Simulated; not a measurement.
# ReHO3: results and run times by method

ReHO3 has 5 atoms, and is taken here as neutral and with spin multiplicity 3, which need not be its ground state. A run at the B2PLYP/def2-TZVP level (139 basis functions) took 18 s, on 1 thread of an AMD EPYC 7R13 (Zen 3). Every run below took under a minute.

Neighbour distances: Re–O 1.70 to 1.90 Å, O–H 0.97 Å. Single points, run with an electronic-structure code. Settings: def2-TZVP (139 functions); unrestricted; core potential. Hardware for each run: 1 thread of an AMD EPYC 7R13 (Zen 3).

| Method | Energy (hartree) | Wall time | Notes |
| --- | --- | --- | --- |
| PBE | −304.56943 | 4.3 s |  |
| r²SCAN | −304.67954 | 8.5 s |  |
| B3LYP | −304.75487 | 6.0 s |  |
| PBE0 | −304.47677 | 5.5 s |  |
| ωB97M-V | −304.56331 | 27 s |  |
| B2PLYP | −304.39432 | 18 s | 7 frozen orbitals |

No ratio to PBE is drawn for the higher levels, because of searches for a lower state.

Neighbour distances at the start: Re–O 1.67 to 1.77 Å, O–H 0.96 Å. Geometry optimisation, run with an electronic-structure code. Settings: def2-SVP (79 functions); unrestricted; core potential. PBE0 took 22 s on one NVIDIA H100 GPU and 1 thread of an AMD EPYC 7R13 (Zen 3). Result: energy −304.17747 hartree, dipole 2.62 D.

The B2PLYP/def2-TZVP run was launched with `dft run in.yaml --threads 1 --pin off --events-out ev --progress --plain --max-ram 8192MiB --backend cpu`.

Times are wall-clock times, each measured once on a host shared with other jobs, which makes it rough. Other jobs may have used the GPU too. The times of the program are those of a development build of December 2026. Unless noted, its times include a search for a lower state from other starts. The results hold for the settings shown, and need not be converged.
